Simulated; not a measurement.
# Timings for Zn36O35: PBE and HSE06

The system is a supercell of composition Zn36O35 with a charge of +1 per cell. A run at the HSE06 level (71 atoms, 2×2×2 k mesh) took 28 min, on 16 threads of an AMD EPYC (Zen 3).

Starting cell: 71 atoms, edges of 9.748, 9.748 and 10.408 Å, angles of 90°, 90° and 120°, 12.06 Å³ per atom. Relaxation of the atoms, computed with an electronic-structure code. Settings: plane waves to 420 eV with PAW; a 2×2×2 k mesh; spin-polarised; total moment held. PBE took 3.5 min on 16 threads of an AMD EPYC (Zen 3). Result: no gap, net moment 1.00 μB.

Cell: 71 atoms, edges of 9.748, 9.748 and 10.408 Å, angles of 90°, 90° and 120°, 12.06 Å³ per atom. Its atoms' positions may differ from those above. Single point with forces, run with an electronic-structure code. Settings: plane waves to 420 eV with PAW; a 2×2×2 k mesh; spin-polarised; total moment held. HSE06 took 28 min on 16 threads of an AMD EPYC (Zen 3). Result: gap 0.66 eV, largest force 0.453 eV/Å, net moment 1.00 μB.

The HSE06 run was launched with `dft run input.yaml --threads 16 --pin off --max-ram 102400MiB --backend cpu --events-out ev --progress --plain --runs-dir out`.

Times are wall-clock times, each measured once on a host shared with other jobs, which makes it rough. The program was a development build of December 2026, and later builds may differ in speed. With spin, its times can include a search for a lower state. Gaps lie between the cell's highest filled and lowest empty level on the k mesh. The results hold for the settings shown, and need not be converged.
